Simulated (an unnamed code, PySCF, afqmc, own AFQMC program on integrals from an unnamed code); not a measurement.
Timings for TiClF3: PBE and more

TiClF3 (SMILES [F][Ti]([F])([F])[Cl]) has 5 atoms, and is taken here as neutral and with spin multiplicity 1.

Neighbour distances: Ti–Cl 2.18 Å, Ti–F 1.74 Å. Single points, run with the unnamed code. Hardware for each run: 4 threads of an Arm Neoverse V2.

Method        Basis                       Energy (hartree)  Correlation energy (hartree)  HOMO–LUMO gap (eV)  Dipole (D)  Wall time  Notes
LDA           def2-TZVPP (199 functions)  −1604.25823       –                             4.44                –           0.85 s
revPBE-D4     def2-TZVPP (199 functions)  −1609.38552       –                             4.55                –           1.6 s
B97M-V        def2-TZVPP (199 functions)  −1609.21179       –                             5.00                –           6.0 s
r²SCAN-D4     def2-TZVPP (199 functions)  −1609.48424       –                             4.93                0.12        3.9 s      also forces
CAM-B3LYP-D4  def2-TZVPP (199 functions)  −1609.62742       –                             9.36                –           2.6 s
HSE06-D4      def2-TZVPP (199 functions)  −1608.97917       –                             6.10                –           2.6 s
PBE0-D4       def2-TZVPP (199 functions)  −1609.00685       –                             6.89                –           2.0 s
PBE-QIDH      def2-TZVPP (199 functions)  −1608.76757       –                             –                   –           4.0 s      13 frozen orbitals
MP2           def2-QZVPP (334 functions)  −1608.18403       −1.49461                      –                   –           8.5 s      13 frozen orbitals
RPA@PBE       def2-TZVPP (199 functions)  −1608.60124       −2.08615                      –                   –           3.6 s      13 frozen orbitals
CCSD(T)       def2-TZVPP (199 functions)  −1608.08204       −1.43469                      –                   –           33 s       13 frozen orbitals

At the same numerical settings on the same kind of machine, PBE-QIDH/def2-TZVPP took about 2.6 times as long as revPBE-D4/def2-TZVPP, RPA@PBE/def2-TZVPP about 2.3 times and CCSD(T)/def2-TZVPP about 21 times. No ratio to revPBE-D4/def2-TZVPP is drawn for r²SCAN-D4/def2-TZVPP or MP2/def2-QZVPP, since the runs differ in settings.

Another geometry was used too. Neighbour distances: Ti–Cl 2.17 Å, Ti–F 1.72 Å. Single point, run with afqmc (an in-house AFQMC program). Settings: def2-TZVP (175 functions); 32 correlated electrons; integrals made beforehand. AFQMC/CISD (phaseless, with the CISD trial state; statistical error 0.47 millihartree) result: energy −1607.78163 hartree.

Neighbour distances: Ti–Cl 2.18 Å, Ti–F 1.74 Å. Single points, computed with PySCF 2.14.0. Settings: density fitting. Each run used 1 thread of an Intel Xeon at 2.3 GHz.

Method     Basis                       Energy (hartree)  Correlation energy (hartree)  HOMO–LUMO gap (eV)  Dipole (D)  Notes
PBE-D4     def2-TZVPP (199 functions)  −1608.98235       –                             4.52                0.13
r²SCAN-D4  def2-TZVPP (199 functions)  −1609.48449       –                             4.93                0.12
B3LYP-D4   def2-TZVPP (199 functions)  −1609.68444       –                             6.32                0.24
B2PLYP     def2-TZVPP (199 functions)  −1609.20207       –                             –                   –           13 frozen orbitals
MP2        def2-TZVPP (199 functions)  −1608.01610       −1.36884                      –                   –           13 frozen orbitals
CCSD(T)    def2-TZVP (175 functions)   −1608.02547       −1.38523                      –                   –           13 frozen orbitals

Neighbour distances at the start: Ti–Cl 2.34 Å, Ti–F 1.88 to 1.91 Å. Geometry optimisations, run with the unnamed code. Settings: def2-SVP (91 functions).

Method  Energy (hartree)  Dipole (D)  Wall time  Hardware
PBE-D4  −1608.33266       0.07        4.8 s      4 threads, Arm Neoverse V2
PBE0    −1608.35318       0.03        9.5 s      1 × NVIDIA H100 + 1 thread, AMD EPYC 7R13 (Zen 3)

No ratio is drawn from the two times, since the runs differ in hardware and settings.

The AFQMC/CISD/def2-TZVP run was launched with:
    afqmc ham --method phaseless --trial cisd --walkers 600 --populations 10 --least-time 60 --time-step 0.005 --steps-per-block 50 --equilibration-blocks 40 --max-blocks 4000 --target-error 0.00034 --factor-cut 1e-05 --seed 5393 --release-times 0.24,0.48,0.8,1.2 --release-step 0.04 --release-every 5 --taylor-order 6

Each time is the wall time of a single run on a shared host, where other jobs can slow it. Other jobs may have used the GPU too. The unnamed code was a development build of December 2026, and later builds may differ in speed. Unless noted, its times include a search for a lower state from other starts. The results hold for the settings shown, and need not be converged.
